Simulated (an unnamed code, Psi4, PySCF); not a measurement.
# MgBr at 18 levels of theory: results, times and hardware

MgBr (SMILES [Mg][Br]) has 2 atoms, and is taken here as neutral and with spin multiplicity 2. A run at the CCSD(T)/aug-cc-pVTZ level (109 basis functions) finished in 66 s in the unnamed code, on 1 thread of an Arm Neoverse V1.

Neighbour distances: Mg–Br 2.37 Å. Single points, computed with the unnamed code. Settings: unrestricted. Each one ran with 1 thread of an Arm Neoverse V1.

| Method | Basis | Energy (hartree) | Correlation energy (hartree) | Wall time | Notes |
| --- | --- | --- | --- | --- | --- |
| BLYP | STO-3G (27 functions) | −2743.41292 | – | 1.7 s |  |
| PBE | STO-3G (27 functions) | −2742.98396 | – | 1.9 s |  |
| r²SCAN | STO-3G (27 functions) | −2743.62415 | – | 6.0 s |  |
| HF | STO-3G (27 functions) | −2741.80230 | – | 0.51 s |  |
| B3LYP | STO-3G (27 functions) | −2743.55549 | – | 2.4 s |  |
| HSE06 | STO-3G (27 functions) | −2743.23830 | – | 3.3 s |  |
| PBE0 | STO-3G (27 functions) | −2743.24315 | – | 2.1 s |  |
| B2PLYP | STO-3G (27 functions) | −2743.12717 | – | 2.9 s | 10 frozen orbitals |
| MP2 | STO-3G (27 functions) | −2741.82575 | −0.02345 | 0.22 s | 10 frozen orbitals |
| RPA@PBE | STO-3G (27 functions) | −2741.85628 | −0.06712 | 2.2 s | 10 frozen orbitals |
| CCSD(T) | STO-3G (27 functions) | −2741.82969 | −0.02739 | 0.58 s | 10 frozen orbitals |
| CCSD(T) | aug-cc-pVTZ (109 functions) | −2772.44343 | −0.29238 | 66 s | 10 frozen orbitals |
| CCSDT | STO-3G (27 functions) | −2741.82972 | −0.02742 | 4.8 s | 10 frozen orbitals |
| CCSDT(Q) | STO-3G (27 functions) | −2741.82972 | −0.02742 | 11 s | 10 frozen orbitals |
| full CI | STO-3G (27 functions) | −2741.82972 | – | 2.4 s | 10 frozen orbitals |

No ratio to PBE/STO-3G is drawn for the higher levels, because of different settings or searches for a lower state.

The geometry is the same as above. Single points, run with PySCF 2.14.0. Settings: STO-3G (27 functions); unrestricted. Each one ran with 1 thread of an Arm Neoverse V1.

| Method | Energy (hartree) | Correlation energy (hartree) | Dipole (D) | Notes |
| --- | --- | --- | --- | --- |
| PBE | −2742.98396 | – | 5.46 |  |
| r²SCAN | −2743.62404 | – | 5.85 |  |
| PBE0 | −2743.24315 | – | 5.82 |  |
| B2PLYP | −2743.12717 | – | – | 10 frozen orbitals |
| MP2 | −2741.82575 | −0.02345 | – | 10 frozen orbitals |
| CISD | −2741.82851 | −0.02621 | – | 10 frozen orbitals |
| CCSD(T) | −2741.82969 | −0.02739 | – | 10 frozen orbitals |
| CCSDT | −2741.82972 | −0.02742 | – | 10 frozen orbitals |

The geometry is the same as above. Single points, run with Psi4 1.11. Settings: unrestricted.

| Method | Basis | Energy (hartree) | Correlation energy (hartree) | Dipole (D) | Hardware | Notes |
| --- | --- | --- | --- | --- | --- | --- |
| BP86 | pcseg-2 (62 functions) | −2774.62981 | – | 3.37 | 1 thread, Intel Xeon 6975P-C (Granite Rapids) |  |
| HF | aug-cc-pVDZ (63 functions) | −2772.07117 | – | 3.57 | 1 thread, Intel Xeon Platinum 8488C (Sapphire Rapids) |  |
| TPSSh | aug-cc-pVTZ (109 functions) | −2774.26113 | – | 3.24 | 1 thread, AMD EPYC 7R43 (Zen 3) | also forces |
| CCSD | aug-cc-pVDZ (63 functions) | −2795.83158 | −0.15448 | – | 1 thread, Intel Xeon Platinum 8259CL (Cascade Lake) | 14 frozen orbitals; DKH2 |

No ratio to BP86/pcseg-2 is drawn for TPSSh/aug-cc-pVTZ or CCSD/aug-cc-pVDZ, since the runs differ in hardware and settings.

The CCSD(T)/aug-cc-pVTZ run was launched with `dft run molecule.yaml --threads 1 --pin off --max-ram 2610MiB --events-out events.jsonl --progress --plain --runs-dir runs`.

Each time is the wall time of a single run on a host shared with other jobs, which makes it rough. The unnamed code was a development build of December 2026, and later builds may differ in speed. Unless noted, its times include a search for a lower state from other starts. Results belong to these settings; their convergence is not shown here.
